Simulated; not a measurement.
What PBE and CCSD(T) cost for Al2As2

Al2As2 has 4 atoms, and is taken here as neutral and with spin multiplicity 1. A run at the CCSD(T)/def2-TZVPP level (180 basis functions) took 36 s, on 4 threads of an Intel Xeon Platinum 8259CL (Cascade Lake), building on an earlier run.

Neighbour distances: Al–As 2.40 Å, Al–Al 2.57 Å. Single points, run with an electronic-structure code. Settings: no search from other starts. Each run used 4 threads of an Intel Xeon Platinum 8259CL (Cascade Lake).

Method        Basis                       Energy (hartree)  Correlation energy (hartree)  HOMO–LUMO gap (eV)  Wall time  Notes
PBE-D4        def2-TZVP (170 functions)   −4955.71763       –                             –                   1.6 s      started from an earlier run
r²SCAN-D4     def2-TZVP (170 functions)   −4956.56824       –                             –                   3.4 s      started from an earlier run
HF            6-31G (80 functions)        −4951.43993       –                             4.62                1.3 s
B3LYP-D4      6-31G (80 functions)        −4955.96356       –                             0.89                1.4 s
CAM-B3LYP-D4  def2-TZVP (170 functions)   −4956.86516       –                             3.01                4.8 s      started from an earlier run
PBE0-D4       def2-TZVP (170 functions)   −4955.87260       –                             1.17                4.7 s      started from an earlier run; also forces
PBE-QIDH      def2-TZVP (170 functions)   −4955.03160       –                             –                   6.0 s      28 frozen orbitals; started from an earlier run
MP2           def2-TZVP (170 functions)   −4952.87712       −0.64676                      –                   9.5 s      28 frozen orbitals; started from an earlier run
CCSD(T)       def2-TZVPP (180 functions)  −4952.92113       −0.69030                      –                   36 s       28 frozen orbitals; started from an earlier run

With matching settings and hardware, B3LYP-D4/6-31G took about as long as HF/6-31G. No ratio to HF/6-31G is drawn for the other higher levels, since the runs differ in settings.

The CCSD(T)/def2-TZVPP run was launched with:
    dft run in.yaml --threads 4 --pin off --events-out ev --progress --plain --max-ram 4787MiB

Times are wall-clock times, each measured once on a host shared with other jobs, which makes it rough. The times of the program are those of a development build of December 2026. The results hold for the settings shown, and need not be converged.
